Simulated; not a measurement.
# The cost of calculations on C2H7AlFN

C2H7AlFN (SMILES [CH3][AlH][CH](N)F) has 12 atoms, and is taken here as neutral and with spin multiplicity 1. A geometry optimisation at the PBE0/def2-SVP level (109 basis functions) took 68 s, on 2 threads of an Intel Xeon Platinum 8488C (Sapphire Rapids). Every run below took under five minutes.

Neighbour distances at the start include: Al–C 1.96 to 2.00 Å, C–F 1.36 Å, C–N 1.45 Å, Al–H 1.64 Å. Geometry optimisations, computed with an electronic-structure code. Settings: def2-SVP (109 functions).
- PBE-D4: 40 s on 4 threads of an Arm Neoverse V1; energy −476.82430 hartree, dipole 7.56 D
- PBE0: 68 s on 2 threads of an Intel Xeon Platinum 8488C (Sapphire Rapids); energy −476.86023 hartree, dipole 7.99 D

No cost ratio is given, since the runs differ in hardware and settings.

The PBE0 run was launched with `dft run input.yaml --threads 2 --pin off --max-ram 3072MiB --backend cpu --events-out ev --progress --plain --runs-dir out`.

Each time is the wall time of a single run on a host shared with other jobs, which makes it rough. The times of the program are those of a development build of December 2026. Unless noted, its times include a search for a lower state from other starts. The results hold for the settings shown, and need not be converged.
